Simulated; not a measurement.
# What PBE and r²SCAN cost for Mg2ZnS3

The system is a crystal of composition Mg2ZnS3. A run at the r²SCAN level (12 atoms, 4×4×4 k mesh) took 41 s, on 1 thread of an Intel Xeon Platinum 8375C (Ice Lake). Every run below took under five minutes.

Cell: 12 atoms, space group Cmc2_1, edges of 6.902, 6.902 and 6.434 Å, angles of 90°, 90° and 60°, 22.12 Å³ per atom. Single points, run with an electronic-structure code. Settings: a 4×4×4 k mesh; no spin polarisation. Hardware for each run: 1 thread of an Intel Xeon Platinum 8375C (Ice Lake).

| Method | Basis | Gap (eV) | Pressure (GPa) | Largest force (eV/Å) | Wall time | Notes |
| --- | --- | --- | --- | --- | --- | --- |
| PBE | PAW, 420 eV | 2.97 | – | – | 1.7 min | started from an earlier run; also bands on a path |
| r²SCAN | PAW, 500 eV | 3.59 | −1.4 | 0.055 | 41 s | also forces and stress |

No ratio is drawn from the two times, since the runs differ in settings.

The r²SCAN run was launched with `dft run input.yaml --threads 1 --pin off --max-ram 2560MiB --backend cpu --events-out ev --progress --plain --runs-dir out`.

Each time is the wall time of a single run on a host shared with other jobs, which makes it rough. The program was a development build of December 2026, and later builds may differ in speed. Gaps are read on the k mesh, which can miss the band edges. Results belong to these settings; their convergence is not shown here.
